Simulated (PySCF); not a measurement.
# How long does PBE0 take for C6H17BN2?

C6H17BN2 (SMILES C[N+]1(C)[BH2-]CCC1CN) has 26 atoms, and is taken here as neutral and with spin multiplicity 1. An NMR calculation at the PBE0/pcSseg-1 level (238 basis functions) finished in 71 s in PySCF, on 1 thread of an Arm Neoverse V2. Every run below took under five minutes.

Neighbour distances include: C–N 1.45 to 1.50 Å, B–N 1.66 Å, C–C 1.52 to 1.54 Å, B–C 1.63 Å. NMR calculations, run with PySCF 2.14.0 (with in-house routines). Settings: pcSseg-1 (238 functions); density fitting. Each run used 1 thread of an Arm Neoverse V2.

| Method | Mean C shielding (ppm) | Mean H shielding (ppm) | HOMO–LUMO gap (eV) | Wall time | Notes |
| --- | --- | --- | --- | --- | --- |
| PBE0 | 143.8 | 29.43 | 8.21 | 71 s | also field gradients and fields on a grid |
| WP04 | 130.0 | 29.81 | 7.81 | 58 s |  |

No ratio is drawn from the two times, since the runs differ in settings.

Each time is the wall time of a single run on a host shared with other jobs, which makes it rough. The results hold for the settings shown, and need not be converged.
